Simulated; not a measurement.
Timings for C2H8BeSi: r²SCAN, CCSD(T) and more

C2H8BeSi (SMILES [CH3][Be][SiH2]C) has 12 atoms, and is taken here as neutral and with spin multiplicity 1. A run at the CCSD(T)/def2-SVP level (95 basis functions) took 5.1 s, on 2 threads of an Arm Neoverse V1. Every run below took under ten seconds.

Neighbour distances include: Si–C 1.90 Å, Be–Si 2.20 Å, Be–C 1.68 Å, Si–H 1.51 Å. Single points, computed with an electronic-structure code. Each run used 2 threads of an Arm Neoverse V1.

Method   Basis                       Energy (hartree)  Correlation energy (hartree)  Wall time  Notes
MP2      def2-TZVPP (235 functions)  −384.56052        −0.55641                      4.5 s      7 frozen orbitals
CCSD(T)  def2-SVP (95 functions)     −384.29310        −0.49658                      5.1 s      7 frozen orbitals

No cost ratio is given, since the runs differ in settings.

Another geometry was used too. Neighbour distances include: Si–C 1.91 Å, Be–Si 2.18 Å, Be–C 1.73 Å, Si–H 1.48 Å. Single point, computed with an electronic-structure code. Settings: def2-SVP (95 functions); no search from other starts. r²SCAN-D4 took 1.7 s on 2 threads of an Arm Neoverse V1. Result: energy −384.99208 hartree.

The CCSD(T)/def2-SVP run was launched with:
    dft run input.yaml --threads 2 --pin off --max-ram 4350MiB --events-out events.jsonl --progress --plain --runs-dir runs

Times are wall-clock times, each measured once on a host shared with other jobs, which makes it rough. The program was a development build of December 2026, and later builds may differ in speed. Unless noted, its times include a search for a lower state from other starts. Results belong to these settings; their convergence is not shown here.
